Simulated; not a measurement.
# What PBEsol and r²SCAN cost for Ga16BiAs15

The system is a periodic cell of composition Ga16BiAs15. A run at the r²SCAN level (32 atoms, 6×6×6 k mesh) needed 39 s, on 8 threads of an AMD EPYC 9R45 (Zen 5). Every run below took under five minutes.

Cell: 32 atoms, space group I-43m, edges of 9.873 Å, angles of 109.5°, 23.15 Å³ per atom. Single points with forces, stress and bands on a path, run with an electronic-structure code. Settings: a 6×6×6 k mesh; no spin polarisation. Hardware for each run: 8 threads of an AMD EPYC 9R45 (Zen 5).

| Method | Basis | Gap (eV) | Pressure (GPa) | Largest force (eV/Å) | Wall time |
| --- | --- | --- | --- | --- | --- |
| PBEsol | PAW, 420 eV | 0.18 | 0.0 | 0.004 | 76 s |
| r²SCAN | PAW, 500 eV | 0.72 | 0.3 | 0.015 | 39 s |

No cost ratio is given, since the runs differ in settings.

The r²SCAN run was launched with `dft run input.yaml --threads 8 --pin off --max-ram 22528MiB --backend cpu --events-out ev --progress --plain --runs-dir out`.

Times are wall-clock times, each measured once on a shared host, where other jobs can slow it. The program was a development build of December 2026, and later builds may differ in speed. Gaps are read on the k mesh, which can miss the band edges. The results hold for the settings shown, and need not be converged.
